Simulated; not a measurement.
# What PBE and CCSD(T) cost for Na2Pb

Na2Pb has 3 atoms, and is taken here with a charge of −1 and with spin multiplicity 2. A run at the CCSD(T)/def2-TZVPPD level (126 basis functions) took 16 s, on 4 threads of an Intel Xeon Platinum 8488C (Sapphire Rapids), building on an earlier run.

Neighbour distances: Na–Pb 3.10 Å, Na–Na 3.90 Å. Single points, run with an electronic-structure code. Settings: unrestricted; no search from other starts; core potential; started from an earlier run. Each one ran with 4 threads of an Intel Xeon Platinum 8488C (Sapphire Rapids).

| Method | Basis | Energy (hartree) | Correlation energy (hartree) | Wall time | Notes |
| --- | --- | --- | --- | --- | --- |
| PBE-D4 | def2-TZVPD (126 functions) | −517.31329 | – | 1.4 s |  |
| revPBE-D4 | def2-TZVPD (126 functions) | −517.51157 | – | 1.4 s |  |
| r²SCAN-D4 | def2-TZVPD (126 functions) | −517.53757 | – | 2.8 s | also forces |
| BHLYP-D4 | def2-TZVPD (126 functions) | −517.36536 | – | 1.9 s |  |
| HSE06-D4 | def2-TZVPD (126 functions) | −517.29647 | – | 1.7 s |  |
| r²SCANh-D4 | def2-TZVPD (126 functions) | −517.50888 | – | 2.9 s |  |
| MP2 | def2-TZVPD (126 functions) | −516.31987 | −0.71278 | 1.4 s | 6 frozen orbitals |
| RPA@PBE | def2-TZVPD (126 functions) | −516.59562 | −1.04827 | 2.5 s | 6 frozen orbitals |
| CCSD(T) | def2-TZVPPD (126 functions) | −516.33004 | −0.72295 | 16 s | 6 frozen orbitals |

No ratio to PBE-D4/def2-TZVPD is drawn for the higher levels, because of different settings or a start from an earlier run. The highest filled level lies above zero in at least one run, where the extra charge is then held only by the finite basis. ⟨S²⟩ of the unrestricted determinant reaches 2.44, against 0.75 for a pure spin state. The T1 diagnostic reaches 0.053, so coupled cluster is less dependable here than usual.

The CCSD(T)/def2-TZVPPD run was launched with `dft run in.yaml --threads 4 --pin off --events-out ev --progress --plain --max-ram 3916MiB`.

Times are wall-clock times, each measured once on a shared host, where other jobs can slow it. The program was a development build of December 2026, and later builds may differ in speed. The results hold for the settings shown, and need not be converged.
